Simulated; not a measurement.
# What LDA and CCSD(T) cost for CH6AlClSi

CH6AlClSi has 10 atoms, and is taken here as neutral and with spin multiplicity 1. A run at the CCSD(T)/def2-TZVPP level (241 basis functions) finished in 6.4 min, on 2 threads of an Intel Xeon Platinum 8175M (Skylake). Every run below took under ten minutes.

Neighbour distances include: Al–Cl 2.44 Å, Al–Si 2.45 Å, C–Cl 1.85 Å, Al–C 1.97 Å. Single points, computed with an electronic-structure code. Each run used 2 threads of an Intel Xeon Platinum 8175M (Skylake).

| Method | Basis | Energy (hartree) | Correlation energy (hartree) | HOMO–LUMO gap (eV) | Dipole (D) | Wall time | Notes |
| --- | --- | --- | --- | --- | --- | --- | --- |
| LDA | def2-TZVPP (241 functions) | −1029.75483 | – | 4.36 | – | 2.8 s |  |
| revPBE-D4 | def2-TZVPP (241 functions) | −1033.68124 | – | 4.54 | – | 3.9 s |  |
| B97M-V | def2-TZVPP (241 functions) | −1033.62126 | – | 4.91 | – | 14 s |  |
| r²SCAN-D4 | def2-TZVPP (241 functions) | −1033.75938 | – | 5.00 | 1.81 | 7.5 s | also forces |
| HSE06-D4 | def2-TZVPP (241 functions) | −1033.41143 | – | 5.60 | – | 7.5 s |  |
| PBE0-D4 | def2-TZVPP (241 functions) | −1033.43519 | – | 6.37 | – | 7.0 s |  |
| r²SCAN0-D4 | def2-TZVPP (241 functions) | −1033.74493 | – | 6.67 | – | 10 s |  |
| B2PLYP | def2-TZVPP (241 functions) | −1033.45604 | – | – | – | 11 s | 16 frozen orbitals |
| MP2 | def2-QZVPP (447 functions) | −1032.39211 | −0.61864 | – | – | 41 s | 16 frozen orbitals |
| RPA@PBE | def2-TZVPP (241 functions) | −1032.72992 | −1.04185 | – | – | 8.0 s | 16 frozen orbitals |
| CCSD(T) | def2-TZVPP (241 functions) | −1032.40412 | −0.66119 | – | – | 6.4 min | 16 frozen orbitals |

With matching settings and hardware, B2PLYP/def2-TZVPP took about 4.0 times as long as LDA/def2-TZVPP, RPA@PBE/def2-TZVPP about 2.9 times and CCSD(T)/def2-TZVPP about 140 times. No ratio to LDA/def2-TZVPP is drawn for r²SCAN-D4/def2-TZVPP or MP2/def2-QZVPP, since the runs differ in settings.

The CCSD(T)/def2-TZVPP run was launched with `dft run in.yaml --threads 2 --pin off --events-out ev --progress --plain --max-ram 4352MiB`.

Each time is the wall time of a single run on a host shared with other jobs, which makes it rough. The times of the program are those of a development build of December 2026. Unless noted, its times include a search for a lower state from other starts. Results belong to these settings; their convergence is not shown here.
